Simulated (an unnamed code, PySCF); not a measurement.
# Timings for C4H10OS: CCSD(T) and more

C4H10OS (SMILES COC(C)SC) has 16 atoms, and is taken here as neutral and with spin multiplicity 1. A run at the CCSD(T)/def2-SVP level (138 basis functions) took 6.0 s in the unnamed code, on 4 threads of an AMD EPYC 9R45 (Zen 5).

Neighbour distances: C–S 1.81 to 1.86 Å, C–O 1.39 to 1.41 Å, C–C 1.52 Å, C–H 1.08 to 1.10 Å. NMR calculations, run with PySCF 2.14.0 (with in-house routines). Settings: density fitting. Hardware for each run: 1 thread of an Arm Neoverse N1.

| Method | Basis | Mean C shielding (ppm) | Mean H shielding (ppm) | HOMO–LUMO gap (eV) | Notes |
| --- | --- | --- | --- | --- | --- |
| BLYP | aug-cc-pVDZ (232 functions) | 144.9 | 29.07 | 4.61 | continuum solvent, tetrahydrofuran |
| PBE0 | pcSseg-1 (159 functions) | 141.8 | 29.15 | 7.57 | also field gradients and fields on a grid |

Another geometry was used too. Neighbour distances: C–S 1.82 to 1.86 Å, C–O 1.40 to 1.41 Å, C–C 1.52 Å, C–H 1.10 to 1.11 Å. Single points, computed with the unnamed code. Each run used 4 threads of an AMD EPYC 9R45 (Zen 5).

| Method | Basis | Energy (hartree) | Correlation energy (hartree) | Wall time | Notes |
| --- | --- | --- | --- | --- | --- |
| MP2 | def2-TZVPP (337 functions) | −630.89181 | −1.12106 | 2.6 s | 10 frozen orbitals |
| CCSD(T) | def2-SVP (138 functions) | −630.36436 | −0.99636 | 6.0 s | 10 frozen orbitals |

No ratio is drawn from the two times, since the runs differ in settings.

Another geometry was used too. Neighbour distances: C–S 1.82 to 1.86 Å, C–O 1.39 to 1.41 Å, C–C 1.52 Å, C–H 1.08 to 1.10 Å. Single point, computed with the unnamed code. Settings: def2-SVP (138 functions); no search from other starts. r²SCAN-D4 took 0.54 s on 4 threads of an AMD EPYC 9R45 (Zen 5). Result: energy −631.38258 hartree.

The CCSD(T)/def2-SVP run was launched with `dft run input.yaml --threads 4 --pin off --max-ram 7830MiB --events-out events.jsonl --progress --plain --runs-dir runs`.

Each time is the wall time of a single run on a host shared with other jobs, which makes it rough. The unnamed code was a development build of December 2026, and later builds may differ in speed. Unless noted, its times include a search for a lower state from other starts. Results belong to these settings; their convergence is not shown here.
